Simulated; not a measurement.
# How long does CCSD(T) take for B2SiH5?

B2SiH5 (SMILES BB[SiH2+]) has 8 atoms, and is taken here with a charge of +1 and with spin multiplicity 1. A run at the CCSD(T)/def2-TZVPP level (174 basis functions) took 13 s, on 2 threads of an Arm Neoverse V2. Every run below took under a minute.

Neighbour distances: B–Si 1.95 Å, B–B 1.63 Å, Si–H 1.48 Å, B–H 1.20 Å. Single points, run with an electronic-structure code. Settings: def2-TZVPP (174 functions). Each run used 2 threads of an Arm Neoverse V2.

| Method | Energy (hartree) | Correlation energy (hartree) | HOMO–LUMO gap (eV) | Wall time | Notes |
| --- | --- | --- | --- | --- | --- |
| PBE-D4 | −341.58445 | – | – | 1.2 s |  |
| r²SCAN-D4 | −341.76043 | – | – | 2.4 s |  |
| B3LYP-D4 | −341.87396 | – | – | 1.6 s |  |
| PBE0-D4 | −341.62841 | – | 5.02 | 1.6 s |  |
| ωB97M-V | −341.76409 | – | – | 5.5 s |  |
| CCSD(T) | −341.23127 | −0.34797 | – | 13 s | 7 frozen orbitals |

On like hardware and at like settings, r²SCAN-D4 took about 1.9 times as long as PBE-D4, ωB97M-V about 4.4 times and CCSD(T) about 10 times.

The CCSD(T) run was launched with `dft run in.yaml --threads 2 --pin off --events-out ev --progress --plain --max-ram 4352MiB`.

Times are wall-clock times, each measured once on a host shared with other jobs, which makes it rough. The times of the program are those of a development build of December 2026. Unless noted, its times include a search for a lower state from other starts. The results hold for the settings shown, and need not be converged.
